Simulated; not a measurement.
What HF and r²SCAN cost for C4H6ClFO

C4H6ClFO (SMILES FC1CC(CCl)O1) has 13 atoms, and is taken here as neutral and with spin multiplicity 1. A run at the r²SCAN-D4/def2-SVP level (132 basis functions) took 1.6 s, on 4 threads of an Arm Neoverse V1. Every run below took under ten seconds.

Neighbour distances include: C–Cl 1.78 Å, C–F 1.37 Å, C–O 1.40 to 1.44 Å, C–C 1.52 to 1.54 Å. Single points, run with an electronic-structure code. Each one ran with 4 threads of an Arm Neoverse V1.

Method     Basis                     Energy (hartree)  Wall time  Notes
r²SCAN-D4  def2-SVP (132 functions)  −790.67921        1.6 s      no search from other starts
HF         STO-3G (45 functions)     −779.57381        0.18 s

No cost ratio is given, since the runs differ in settings.

The r²SCAN-D4/def2-SVP run was launched with:
    dft run input.yaml --threads 4 --pin off --max-ram 7830MiB --events-out events.jsonl --progress --plain --runs-dir runs

Each time is the wall time of a single run on a shared host, where other jobs can slow it. The program was a development build of December 2026, and later builds may differ in speed. Unless noted, its times include a search for a lower state from other starts. Results belong to these settings; their convergence is not shown here.
